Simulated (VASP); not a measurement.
# How long does HSE06 take for HfZrS4?

The system is an interface cell of composition HfZrS4. A run at the HSE06 level (6 atoms, 6×6×1 k mesh) needed 70 min in VASP, with 1 MPI rank on an Intel Xeon.

Cell: 6 atoms, edges of 3.633, 3.633 and 23.980 Å, angles of 90°, 90° and 120°. Single points with forces, stress and fields on a grid, run with VASP 6.6.1. Settings: plane waves to 400 eV with PAW (Hf_pv, S, Zr_sv); no spin polarisation.
- PBE-D3(BJ) (12×12×1 mesh): 2.7 min with 1 MPI rank on an AMD EPYC (Zen 4); gap 0.97 eV, largest force 0.064 eV/Å
- HSE06 (6×6×1 mesh): 70 min with 1 MPI rank on an Intel Xeon; gap 1.75 eV, largest force 0.351 eV/Å

No ratio is drawn from the two times, since the runs differ in hardware and settings. The time of HSE06 includes a first step with PBE, which took 58 s.

Each step of the HSE06 run was launched with `mpirun -np 1 vasp_std > vasp.out`.

Times are wall-clock times, each measured once on a shared host, where other jobs can slow it. Gaps lie between the cell's highest filled and lowest empty level on the k mesh. The results hold for the settings shown, and need not be converged.
